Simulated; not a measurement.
# How long does B3LYP take for CH9AlOSi2?

CH9AlOSi2 has 14 atoms, and is taken here as neutral and with spin multiplicity 1. A geometry optimisation at the B3LYP-D4/def2-SVP level (127 basis functions) finished in 44 s, on 2 threads of an Arm Neoverse V2. Every run below took under a minute.

Neighbour distances at the start include: Al–Si 2.33 to 2.84 Å, Si–O 1.76 Å, Al–O 1.86 Å, Al–C 1.93 Å. Geometry optimisations, run with an electronic-structure code. Settings: def2-SVP (127 functions).
- PBE-D4: 25 s on 4 threads of an Intel Xeon Platinum 8259CL (Cascade Lake); energy −939.31205 hartree, dipole 1.09 D
- B3LYP-D4: 44 s on 2 threads of an Arm Neoverse V2; energy −939.98567 hartree, dipole 1.09 D

No ratio is drawn from the two times, since the runs differ in hardware and settings.

The B3LYP-D4 run was launched with `dft run input.yaml --threads 2 --pin off --max-ram 3072MiB --backend cpu --events-out ev --progress --plain --runs-dir out`.

Each time is the wall time of a single run on a shared host, where other jobs can slow it. The program was a development build of December 2026, and later builds may differ in speed. Unless noted, its times include a search for a lower state from other starts. The results hold for the settings shown, and need not be converged.
